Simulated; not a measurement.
# How long does PBE0 take for C4H11Ga?

C4H11Ga has 16 atoms, and is taken here with a charge of −1 and with spin multiplicity 2. A run at the PBE0-D4/def2-TZVPD level (301 basis functions) needed 19 s, on 4 threads of an Arm Neoverse V1.

Neighbour distances: Ga–C 2.01 Å, C–C 1.53 to 1.54 Å, Ga–H 1.59 Å, C–H 1.11 to 1.12 Å. Single points, run with an electronic-structure code. Settings: def2-TZVPD (301 functions); unrestricted; no search from other starts. Hardware for each run: 4 threads of an Arm Neoverse V1.

| Method | Energy (hartree) | Wall time | Notes |
| --- | --- | --- | --- |
| PBE-D4 | −2083.42118 | 10 s | started from an earlier run |
| B97M-V | −2083.56902 | 88 s | started from an earlier run |
| PBE0-D4 | −2083.48937 | 19 s |  |

No ratio to PBE-D4 is drawn for B97M-V or PBE0-D4, because of different settings or a start from an earlier run. The highest filled level lies above zero in at least one run, where the extra charge is then held only by the finite basis.

The PBE0-D4 run was launched with `dft run in.yaml --threads 4 --pin off --events-out ev --progress --plain --max-ram 4787MiB`.

Each time is the wall time of a single run on a host shared with other jobs, which makes it rough. The program was a development build of December 2026, and later builds may differ in speed. Results belong to these settings; their convergence is not shown here.
